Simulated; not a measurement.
# What PBE and CCSD(T) cost for CH4SSn

CH4SSn has 7 atoms, and is taken here as neutral and with spin multiplicity 1. A run at the CCSD(T)/def2-TZVPP level (179 basis functions) needed 89 s, on 2 threads of an Arm Neoverse V1. Every run below took under five minutes.

Neighbour distances include: Sn–S 2.69 Å, Sn–C 2.22 Å, C–S 1.83 Å, Sn–H 1.78 Å. Single points, computed with an electronic-structure code. Settings: def2-TZVPP (179 functions); core potential. Hardware for each run: 2 threads of an Arm Neoverse V1.

| Method | Energy (hartree) | Correlation energy (hartree) | HOMO–LUMO gap (eV) | Wall time | Notes |
| --- | --- | --- | --- | --- | --- |
| PBE-D4 | −652.78705 | – | – | 2.9 s |  |
| r²SCAN-D4 | −653.03894 | – | – | 6.5 s |  |
| B3LYP-D4 | −653.11572 | – | – | 3.6 s |  |
| PBE0-D4 | −652.83120 | – | 4.76 | 4.7 s |  |
| ωB97M-V | −652.91087 | – | – | 13 s |  |
| CCSD(T) | −651.80248 | −0.72887 | – | 89 s | 10 frozen orbitals |

On like hardware and at like settings, r²SCAN-D4 took about 2.3 times as long as PBE-D4, ωB97M-V about 4.4 times and CCSD(T) about 31 times.

The CCSD(T) run was launched with `dft run in.yaml --threads 2 --pin off --events-out ev --progress --plain --max-ram 4352MiB`.

Times are wall-clock times, each measured once on a host shared with other jobs, which makes it rough. The program was a development build of December 2026, and later builds may differ in speed. Unless noted, its times include a search for a lower state from other starts. Results belong to these settings; their convergence is not shown here.
